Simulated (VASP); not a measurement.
# Timings for AlN3H12F6: PBE and r²SCAN

The system is a periodic cell of composition AlN3H12F6. A run at the r²SCAN level (44 atoms, 3×4×4 k mesh) took 5.2 min in VASP, on one NVIDIA H100 GPU and 4 MPI ranks on an AMD EPYC 7R13 (Zen 3). Every run below took under ten minutes.

Cell: 44 atoms, space group Aea2, edges of 9.063, 6.348 and 6.348 Å, angles of 91.1°, 90° and 90°, 8.30 Å³ per atom. Single points with forces, stress and field gradients, computed with VASP 6.6.1. Settings: a 3×4×4 k mesh; no spin polarisation.

| Method | Basis | Gap (eV) | Pressure (GPa) | Largest force (eV/Å) | Wall time | Hardware |
| --- | --- | --- | --- | --- | --- | --- |
| PBE | PAW (Al, F, H, N), 520 eV | 5.86 | 0.2 | 0.128 | 2.3 min | 1 × NVIDIA H100 + 1 MPI rank, AMD EPYC 7R13 (Zen 3) |
| r²SCAN | PAW (Al, F, H, N), 580 eV | 6.50 | −3.3 | 0.367 | 5.2 min | 1 × NVIDIA H100 + 4 MPI ranks, AMD EPYC 7R13 (Zen 3) |

No cost ratio is given, since the runs differ in hardware and settings. The time of r²SCAN includes a first step with PBE, which took 2.2 min. A busy host probably lengthened the runs of PBE and r²SCAN.

Each step of the r²SCAN run was launched with `mpirun -np 4 vasp_std > vasp.out`.

Each time is the wall time of a single run on a shared host, where other jobs can slow it. Other jobs may have used the GPU too. Gaps are read on the k mesh, which can miss the band edges. The results hold for the settings shown, and need not be converged.
